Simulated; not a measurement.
# LiSc2Rh at 2 levels of theory: results, times and hardware

The system is a crystal of composition LiSc2Rh. A relaxation of cell and atoms at the r²SCAN level (4 atoms, 12×12×12 k mesh) needed 80 s, on 1 thread of an Arm Neoverse V1.

Starting cell: 4 atoms, space group Fm-3m, edges of 4.634 Å, angles of 60°, 17.59 Å³ per atom. Relaxations of cell and atoms, run with an electronic-structure code. Settings: a 12×12×12 k mesh; no spin polarisation.

| Method | Basis | Relaxed volume (Å³/atom) | Gap (eV) | Wall time | Hardware |
| --- | --- | --- | --- | --- | --- |
| PBE | PAW, 420 eV | 17.68 | none | 24 s | 1 thread, Arm Neoverse V2 |
| r²SCAN | PAW, 500 eV | 17.51 | none | 80 s | 1 thread, Arm Neoverse V1 |

No cost ratio is given, since the runs differ in hardware and settings.

The r²SCAN run was launched with `dft run input.yaml --threads 1 --pin off --max-ram 2560MiB --backend cpu --events-out ev --progress --plain --runs-dir out`.

Times are wall-clock times, each measured once on a host shared with other jobs, which makes it rough. The program was a development build of December 2026, and later builds may differ in speed. Results belong to these settings; their convergence is not shown here.
